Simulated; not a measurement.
How long does PBE0 take for Al4F2?

Al4F2 has 6 atoms, and is taken here as neutral and with spin multiplicity 1. A run at the PBE0-D4/def2-TZVPD level (252 basis functions) finished in 7.0 s, on 4 threads of an Arm Neoverse V1. Every run below took under a minute.

Neighbour distances: Al–Al 2.51 to 2.72 Å, Al–F 1.74 Å. Single points, computed with an electronic-structure code. Settings: def2-TZVPD (252 functions); no search from other starts. Hardware for each run: 4 threads of an Arm Neoverse V1.

Method    Energy (hartree)  HOMO–LUMO gap (eV)  Wall time  Notes
PBE-D4    −1168.92181       0.35                3.8 s      started from an earlier run
BHLYP-D4  −1169.54444       2.80                14 s       started from an earlier run
PBE0-D4   −1168.98554       1.58                7.0 s

No ratio to PBE-D4 is drawn for BHLYP-D4 or PBE0-D4, because of different settings or a start from an earlier run.

The PBE0-D4 run was launched with:
    dft run in.yaml --threads 4 --pin off --events-out ev --progress --plain --max-ram 4787MiB

Times are wall-clock times, each measured once on a shared host, where other jobs can slow it. The times of the program are those of a development build of December 2026. The results hold for the settings shown, and need not be converged.
